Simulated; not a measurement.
# C8H14F4O2S: results and run times by method

C8H14F4O2S has 29 atoms, and is taken here with a charge of −1 and with spin multiplicity 2. A run at the PBE0-D4/def2-SVP level (284 basis functions) needed 25 s, on 4 threads of an Arm Neoverse V2, building on an earlier run.

Neighbour distances include: S–O 1.48 Å, C–S 1.79 to 1.85 Å, C–F 1.37 to 1.39 Å, C–C 1.47 to 1.53 Å. No bond of normal length joins C8H14F3O2S and F, which come within 1.65 Å. Single points, run with an electronic-structure code. Settings: def2-SVP (284 functions); unrestricted; no search from other starts; started from an earlier run. Each run used 4 threads of an Arm Neoverse V2.

| Method | Energy (hartree) | Wall time |
| --- | --- | --- |
| PBE-D4 | −1259.39355 | 17 s |
| PBE0-D4 | −1259.45682 | 25 s |

No ratio is drawn from the two times, because of a start from an earlier run.

The PBE0-D4 run was launched with `dft run in.yaml --threads 4 --pin off --events-out ev --progress --plain --max-ram 6963MiB`.

Each time is the wall time of a single run on a host shared with other jobs, which makes it rough. The times of the program are those of a development build of December 2026. Results belong to these settings; their convergence is not shown here.
